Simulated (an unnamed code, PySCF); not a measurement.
# What r²SCAN and CCSD(T) cost for C5H7BrSi

C5H7BrSi (SMILES CC1=C(Br)C=C[SiH2]1) has 14 atoms, and is taken here as neutral and with spin multiplicity 1. A run at the CCSD(T)/def2-SVP level (155 basis functions) took 47 s in the unnamed code, on 4 threads of an Arm Neoverse V1. Every run below took under a minute.

Neighbour distances include: C–Br 1.91 Å, Si–C 1.88 to 1.89 Å, C–C 1.35 to 1.49 Å, Si–H 1.49 Å. Single points, run with the unnamed code. Hardware for each run: 4 threads of an Arm Neoverse V1.

| Method | Basis | Energy (hartree) | Correlation energy (hartree) | Wall time | Notes |
| --- | --- | --- | --- | --- | --- |
| MP2 | def2-TZVPP (343 functions) | −3056.01161 | −1.20188 | 16 s | 19 frozen orbitals |
| CCSD(T) | def2-SVP (155 functions) | −3055.26516 | −1.08521 | 47 s | 19 frozen orbitals |

No ratio is drawn from the two times, since the runs differ in settings.

Another geometry was used too. Neighbour distances include: C–Br 1.92 Å, Si–C 1.88 to 1.90 Å, C–C 1.34 to 1.48 Å, Si–H 1.46 Å. Single point, run with PySCF 2.14.0 (with in-house routines). Settings: def2-SVP (155 functions); density fitting; continuum solvent, chloroform; PBE0. Result: energy −3057.16198 hartree, HOMO–LUMO gap 5.03 eV, dipole 2.12 D.

Neighbour distances include: C–Br 1.92 Å, Si–C 1.88 to 1.90 Å, C–C 1.34 to 1.48 Å, Si–H 1.46 Å. Single point, run with the unnamed code. Settings: def2-SVP (155 functions); no search from other starts. r²SCAN-D4 took 2.5 s on 4 threads of an Arm Neoverse V1. Result: energy −3057.66376 hartree.

The CCSD(T)/def2-SVP run was launched with `dft run input.yaml --threads 4 --pin off --max-ram 7830MiB --events-out events.jsonl --progress --plain --runs-dir runs`.

Times are wall-clock times, each measured once on a shared host, where other jobs can slow it. The times of the unnamed code are those of a development build of December 2026. Unless noted, its times include a search for a lower state from other starts. The results hold for the settings shown, and need not be converged.
